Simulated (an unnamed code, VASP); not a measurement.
# How long does HSE06 take for CuSbS2?

The system is a crystal of composition CuSbS2. A run at the HSE06 level (16 atoms, 4×4×1 k mesh) needed 2.2 min in the unnamed code, on 8 threads of an Arm Neoverse V2.

Cell: 16 atoms, space group Pnma, edges of 6.023, 3.767 and 14.193 Å, angles of 90°, 20.13 Å³ per atom. Single points with bands on a path, run with the unnamed code. Settings: no spin polarisation.

| Method | Basis | k mesh | Gap (eV) | Pressure (GPa) | Largest force (eV/Å) | Wall time | Hardware | Notes |
| --- | --- | --- | --- | --- | --- | --- | --- | --- |
| PBE-D3(BJ) | PAW, 420 eV | 4×4×1 | 0.83 | 0.0 | 0.064 | 4.1 s | 8 threads, Arm Neoverse V2 | also forces and stress |
| r²SCAN | PAW, 500 eV | 6×8×2 | 0.90 | 1.5 | 0.310 | 52 s | 4 threads, Intel Xeon Platinum 8259CL (Cascade Lake) | also forces and stress |
| HSE06 | PAW, 420 eV | 4×4×1 | 1.64 | – | – | 2.2 min | 8 threads, Arm Neoverse V2 |  |

No ratio to PBE-D3(BJ) is drawn for r²SCAN or HSE06, since the runs differ in hardware or settings. The gap is 0.81 eV wider with HSE06 than with PBE-D3(BJ).

The starting cell is the same as above. Relaxations of cell and atoms, computed with the unnamed code. Settings: a 6×8×2 k mesh; no spin polarisation. Each run used 8 threads of an Arm Neoverse V1.

| Method | Basis | Relaxed volume (Å³/atom) | Gap (eV) | Wall time |
| --- | --- | --- | --- | --- |
| LDA | PAW, 420 eV | 19.46 | 0.61 | 2.4 min |
| r²SCAN | PAW, 500 eV | 20.99 | 0.96 | 4.7 min |

No cost ratio is given, since the runs differ in settings.

Another cell: 16 atoms, space group Pnma, edges of 6.016, 3.797 and 14.499 Å, angles of 90°, 20.70 Å³ per atom. Single points with forces and stress, computed with VASP 6.6.1. Settings: a 2×4×2 k mesh; no spin polarisation. Each one ran with one NVIDIA H100 GPU and 1 MPI rank on an AMD EPYC 7R13 (Zen 3).

| Method | Basis | Gap (eV) | Pressure (GPa) | Largest force (eV/Å) |
| --- | --- | --- | --- | --- |
| LDA | PAW (Cu, S, Sb), 600 eV | 0.83 | −3.8 | 0.439 |
| r²SCAN | PAW (Cu, S, Sb), 660 eV | 1.07 | 0.0 | 0.306 |

The HSE06 run was launched with `dft run input.yaml --threads 8 --pin off --max-ram 22528MiB --backend cpu --events-out ev --progress --plain --runs-dir out`.

Each time is the wall time of a single run on a shared host, where other jobs can slow it. Other jobs may have used the GPU too. The times of the unnamed code are those of a development build of December 2026. Gaps are read on the k mesh, which can miss the band edges. Results belong to these settings; their convergence is not shown here.
